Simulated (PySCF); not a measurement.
# What revPBE and B3LYP cost for Pb2

Pb2 has 2 atoms, and is taken here as neutral and with spin multiplicity 3, which need not be its ground state. A run at the B3LYP level (52 basis functions) took 1.7 s in PySCF, on 2 threads of an Arm Neoverse V1, building on an earlier run. Every run below took under ten seconds.

Neighbour distances: Pb–Pb 2.91 Å. Single points with forces, computed with PySCF 2.14.0. Settings: Pb def2-SVP with ECP60 (52 functions); unrestricted; density fitting; started from an earlier run. Each one ran with 2 threads of an Arm Neoverse V1.

| Method | Energy (hartree) | Wall time |
| --- | --- | --- |
| revPBE | −385.90697 | 1.7 s |
| HF | −383.68416 | 0.90 s |
| B3LYP | −385.88292 | 1.7 s |
| CAM-B3LYP | −385.67136 | 2.2 s |

No ratio to revPBE is drawn for B3LYP or CAM-B3LYP, because of a start from an earlier run.

The B3LYP run was launched with `OMP_NUM_THREADS=2 python run.py`.

Times are wall-clock times, each measured once on a shared host, where other jobs can slow it. Results belong to these settings; their convergence is not shown here.
